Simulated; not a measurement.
# What PBE and r²SCAN cost for CaHfN2

The system is a crystal of composition CaHfN2. A relaxation of cell and atoms at the r²SCAN level (4 atoms, 12×12×12 k mesh) needed 2.2 min, on 1 thread of an Intel Xeon Platinum 8488C (Sapphire Rapids). Every run below took under five minutes.

Starting cell: 4 atoms, space group R-3m, edges of 5.918 Å, angles of 32.3°, 13.17 Å³ per atom. Relaxations of cell and atoms, run with an electronic-structure code. Settings: a 12×12×12 k mesh; no spin polarisation.

| Method | Basis | Relaxed volume (Å³/atom) | Gap (eV) | Wall time | Hardware |
| --- | --- | --- | --- | --- | --- |
| PBE | PAW, 420 eV | 13.17 | 0.52 | 62 s | 1 thread, Arm Neoverse V1 |
| r²SCAN | PAW, 500 eV | 12.99 | 0.86 | 2.2 min | 1 thread, Intel Xeon Platinum 8488C (Sapphire Rapids) |

No cost ratio is given, since the runs differ in hardware and settings.

The r²SCAN run was launched with `dft run input.yaml --threads 1 --pin off --max-ram 2560MiB --backend cpu --events-out ev --progress --plain --runs-dir out`.

Times are wall-clock times, each measured once on a host shared with other jobs, which makes it rough. The program was a development build of December 2026, and later builds may differ in speed. Gaps are read on the k mesh, which can miss the band edges. Results belong to these settings; their convergence is not shown here.
